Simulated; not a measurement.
# How long does r²SCAN take for Cr2O5?

The system is a crystal of composition Cr2O5. A relaxation of cell and atoms at the r²SCAN level (14 atoms, 6×6×2 k mesh) took 38 min, on 1 thread of an Arm Neoverse V2.

Starting cell: 14 atoms, space group Cmcm, edges of 6.133, 6.133 and 11.094 Å, angles of 90°, 90° and 145.7°, 16.79 Å³ per atom. Relaxations of cell and atoms, computed with an electronic-structure code. Further output: populations. Settings: a 6×6×2 k mesh; spin-polarised.
- PBE (plane waves to 420 eV with PAW): 3.0 min on 4 threads of an Intel Xeon Platinum 8375C (Ice Lake); relaxed volume 17.60 Å³/atom, gap 0.50 eV, net moment 0.00 μB
- r²SCAN (plane waves to 500 eV with PAW): 38 min on 1 thread of an Arm Neoverse V2; relaxed volume 17.88 Å³/atom, gap 0.49 eV, net moment 4.00 μB

No ratio is drawn from the two times, since the runs differ in hardware and settings.

The r²SCAN run was launched with `dft run input.yaml --threads 1 --pin off --max-ram 3072MiB --backend cpu --events-out ev --progress --plain --runs-dir out`.

Each time is the wall time of a single run on a shared host, where other jobs can slow it. The program was a development build of December 2026, and later builds may differ in speed. Gaps are read on the k mesh, which can miss the band edges. Some runs may not have reached the lowest state. The results hold for the settings shown, and need not be converged.
